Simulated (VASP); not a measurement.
# Timings for ReB: PBE and HSE06

The system is a crystal of composition ReB. A run at the HSE06 level (8 atoms, 3×3×3 k mesh) finished in 17 min in VASP, with 1 MPI rank on an AMD EPYC (Zen 4).

Cell: 8 atoms, space group P2_13, edges of 4.276 Å, angles of 90°, 9.77 Å³ per atom. Single points with forces and stress, computed with VASP 6.6.1. Settings: no spin polarisation.

| Method | Basis | k mesh | Gap (eV) | Pressure (GPa) | Largest force (eV/Å) | Wall time | Hardware | Notes |
| --- | --- | --- | --- | --- | --- | --- | --- | --- |
| PBE | PAW (B, Re), 600 eV | 8×8×8 | none | 43.5 | 1.301 | 3.4 min | 1 MPI rank, AMD EPYC (Zen 3) | also fields on a grid |
| HSE06 | PAW (B, Re), 520 eV | 3×3×3 | none | 31.5 | 1.148 | 17 min | 1 MPI rank, AMD EPYC (Zen 4) |  |

No ratio is drawn from the two times, since the runs differ in hardware and settings. The forces show that the atoms are well away from equilibrium. The time of HSE06 includes a first step with PBE, which took 15 s.

Each step of the HSE06 run was launched with `mpirun -np 1 vasp_std > vasp.out`.

Each time is the wall time of a single run on a host shared with other jobs, which makes it rough. The 3×3×3 mesh is coarse, and a denser one would cost more. Results belong to these settings; their convergence is not shown here.
